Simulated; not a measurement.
# C3HNNa: results and run times by method

C3HNNa (SMILES N=C=C=[C][Na]) has 6 atoms, and is taken here as neutral and with spin multiplicity 2. A run at the r²SCAN-D4/def2-SVP level (76 basis functions) needed 2.7 s, on 2 threads of an Arm Neoverse V1. Every run below took under ten seconds.

Neighbour distances: Na–C 2.26 Å, C–N 1.23 Å, C–C 1.26 to 1.30 Å, N–H 1.01 Å. Single points, computed with an electronic-structure code. Settings: unrestricted. Each one ran with 2 threads of an Arm Neoverse V1.

| Method | Basis | Energy (hartree) | Wall time | Notes |
| --- | --- | --- | --- | --- |
| r²SCAN-D4 | def2-SVP (76 functions) | −331.51183 | 2.7 s | no search from other starts |
| HF | STO-3G (30 functions) | −326.20572 | 0.25 s |  |

No cost ratio is given, since the runs differ in settings. ⟨S²⟩ of the unrestricted determinant reaches 1.42, against 0.75 for a pure spin state.

The r²SCAN-D4/def2-SVP run was launched with `dft run input.yaml --threads 2 --pin off --max-ram 4350MiB --events-out events.jsonl --progress --plain --runs-dir runs`.

Times are wall-clock times, each measured once on a shared host, where other jobs can slow it. The times of the program are those of a development build of December 2026. Unless noted, its times include a search for a lower state from other starts. The results hold for the settings shown, and need not be converged.
